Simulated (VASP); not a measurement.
# The cost of calculations on BeTe

The system is a crystal of composition BeTe. A run at the r²SCAN level (4 atoms, 6×6×4 k mesh) finished in 4.1 min in VASP, with 1 MPI rank on an Intel Xeon Platinum 8259CL (Cascade Lake). Every run below took under five minutes.

Cell: 4 atoms, space group F-43m, edges of 4.002, 4.002 and 5.667 Å, angles of 90°, 22.69 Å³ per atom. Single point with forces and stress, computed with VASP 6.6.1. Settings: plane waves to 520 eV with PAW (Be, Te); a 6×6×4 k mesh; no spin polarisation. PBE took 36 s with 1 MPI rank on an Intel Xeon Platinum 8488C (Sapphire Rapids). Result: gap 2.01 eV, pressure 0.2 GPa.

Another cell: 4 atoms, space group I-4m2, edges of 3.854, 3.854 and 5.807 Å, angles of 90°, 21.56 Å³ per atom. Single point with forces and stress, computed with VASP 6.6.1. Settings: plane waves to 520 eV with PAW (Be, Te); a 6×6×4 k mesh; no spin polarisation. r²SCAN took 4.1 min with 1 MPI rank on an Intel Xeon Platinum 8259CL (Cascade Lake). Result: gap 1.96 eV, pressure 3.4 GPa.

The time of r²SCAN includes a first step with PBE, which took 42 s.

Each step of the r²SCAN run was launched with `mpirun -np 1 vasp_std > vasp.out`.

Times are wall-clock times, each measured once on a host shared with other jobs, which makes it rough. Gaps are read on the k mesh, which can miss the band edges. The results hold for the settings shown, and need not be converged.
